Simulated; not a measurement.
# What r²SCAN and CCSD(T) cost for C3H11GeNSi

C3H11GeNSi (SMILES C=C[N]([GeH3])[SiH2]C) has 17 atoms, and is taken here as neutral and with spin multiplicity 1. A run at the CCSD(T)/def2-SVP level (161 basis functions) took 55 s, on 4 threads of an Arm Neoverse V1.

Neighbour distances include: Ge–N 1.87 Å, Si–N 1.77 Å, Si–C 1.88 Å, C–N 1.40 Å. Single points, computed with an electronic-structure code. Each run used 4 threads of an Arm Neoverse V1.

| Method | Basis | Energy (hartree) | Correlation energy (hartree) | Wall time | Notes |
| --- | --- | --- | --- | --- | --- |
| MP2 | def2-TZVPP (368 functions) | −2539.95255 | −1.10546 | 13 s | 18 frozen orbitals |
| CCSD(T) | def2-SVP (161 functions) | −2539.30210 | −1.01830 | 55 s | 18 frozen orbitals |

No cost ratio is given, since the runs differ in settings.

Another geometry was used too. Neighbour distances include: Ge–N 1.84 Å, Si–N 1.74 Å, Si–C 1.89 Å, C–N 1.39 Å. Single point, computed with an electronic-structure code. Settings: def2-SVP (161 functions); no search from other starts. r²SCAN-D4 took 2.7 s on 4 threads of an Arm Neoverse V1. Result: energy −2541.56673 hartree.

The CCSD(T)/def2-SVP run was launched with `dft run input.yaml --threads 4 --pin off --max-ram 7830MiB --events-out events.jsonl --progress --plain --runs-dir runs`.

Each time is the wall time of a single run on a shared host, where other jobs can slow it. The program was a development build of December 2026, and later builds may differ in speed. Unless noted, its times include a search for a lower state from other starts. Results belong to these settings; their convergence is not shown here.
